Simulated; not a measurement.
# What PBE and r²SCAN cost for CaSi2Sb2

The system is a crystal of composition CaSi2Sb2. A run at the r²SCAN level (5 atoms, 5×5×4 k mesh) needed 15 s, on 2 threads of an Arm Neoverse V2. Every run below took under a minute.

Cell: 5 atoms, space group P-3m1, edges of 4.997, 4.997 and 5.862 Å, angles of 90°, 90° and 120°, 25.36 Å³ per atom. Single points with forces, stress and bands on a path, run with an electronic-structure code. Settings: a 5×5×4 k mesh; no spin polarisation. Each run used 2 threads of an Arm Neoverse V2.
- LDA (plane waves to 420 eV with PAW): 7.3 s; no gap, pressure −3.5 GPa, largest force 0.170 eV/Å
- PBE (plane waves to 420 eV with PAW): 7.0 s; no gap, pressure 0.0 GPa, largest force 0.122 eV/Å
- r²SCAN (plane waves to 500 eV with PAW; also fields on a grid): 15 s; no gap, pressure −0.8 GPa, largest force 0.111 eV/Å

No ratio to PBE is drawn for r²SCAN, since the runs differ in settings.

The r²SCAN run was launched with `dft run input.yaml --threads 2 --pin off --max-ram 5632MiB --backend cpu --events-out ev --progress --plain --runs-dir out`.

Each time is the wall time of a single run on a host shared with other jobs, which makes it rough. The program was a development build of December 2026, and later builds may differ in speed. Results belong to these settings; their convergence is not shown here.
